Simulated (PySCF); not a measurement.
# Timings for C4H8OS: ωB97X-D and CAM-B3LYP

C4H8OS (SMILES CSC1COC1) has 14 atoms, and is taken here as neutral and with spin multiplicity 1. A run at the CAM-B3LYP/def2-TZVP level (240 basis functions) took 15 s in PySCF, on 1 thread of an AMD EPYC 7B13 (Zen 3). Every run below took under a minute.

Neighbour distances: C–S 1.81 to 1.82 Å, C–O 1.43 Å, C–C 1.53 Å, C–H 1.08 to 1.09 Å. NMR calculation with field gradients and fields on a grid, run with PySCF 2.14.0 (with in-house routines). Settings: pcSseg-1 (149 functions); density fitting; continuum solvent, water. ωB97X-D took 24 s on 1 thread of an AMD EPYC 7B13 (Zen 3). Result: mean C shielding 130.5 ppm, mean H shielding 28.04 ppm, HOMO–LUMO gap 11.07 eV.

The geometry is the same as above. Single point, run with PySCF 2.14.0 (with in-house routines). Settings: def2-TZVP (240 functions); density fitting; continuum solvent, water. CAM-B3LYP took 15 s on 1 thread of an AMD EPYC 7B13 (Zen 3). Result: energy −630.61081 hartree, HOMO–LUMO gap 9.56 eV, dipole 3.17 D.

Times are wall-clock times, each measured once on a host shared with other jobs, which makes it rough. Results belong to these settings; their convergence is not shown here.
